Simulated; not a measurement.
# As6: results and run times by method

As6 has 6 atoms, and is taken here as neutral and with spin multiplicity 1. A run at the MP2/def2-TZVP level (288 basis functions) needed 21 s, on 4 threads of an Intel Xeon 6975P-C (Granite Rapids), building on an earlier run. Every run below took under a minute.

Neighbour distances: As–As 2.30 to 2.52 Å. Single points, run with an electronic-structure code. Settings: def2-TZVP (288 functions); no search from other starts; started from an earlier run. Hardware for each run: 4 threads of an Intel Xeon 6975P-C (Granite Rapids).

| Method | Energy (hartree) | Correlation energy (hartree) | HOMO–LUMO gap (eV) | Dipole (D) | Wall time | Notes |
| --- | --- | --- | --- | --- | --- | --- |
| PBE-D4 | −13413.41740 | – | 1.69 | 0.16 | 4.6 s | also forces |
| r²SCAN-D4 | −13415.33806 | – | 1.83 | – | 7.0 s |  |
| LC-ωPBE | −13413.48071 | – | 6.95 | – | 7.0 s |  |
| PBE0-D4 | −13413.77211 | – | 3.08 | – | 15 s |  |
| PBE-QIDH | −13411.81071 | – | – | – | 16 s | 54 frozen orbitals |
| MP2 | −13406.84462 | −1.57305 | – | – | 21 s | 54 frozen orbitals |

No ratio to PBE-D4 is drawn for the higher levels, since the runs differ in settings.

The MP2 run was launched with `dft run in.yaml --threads 4 --pin off --events-out ev --progress --plain --max-ram 8704MiB`.

Each time is the wall time of a single run on a host shared with other jobs, which makes it rough. The times of the program are those of a development build of December 2026. Results belong to these settings; their convergence is not shown here.
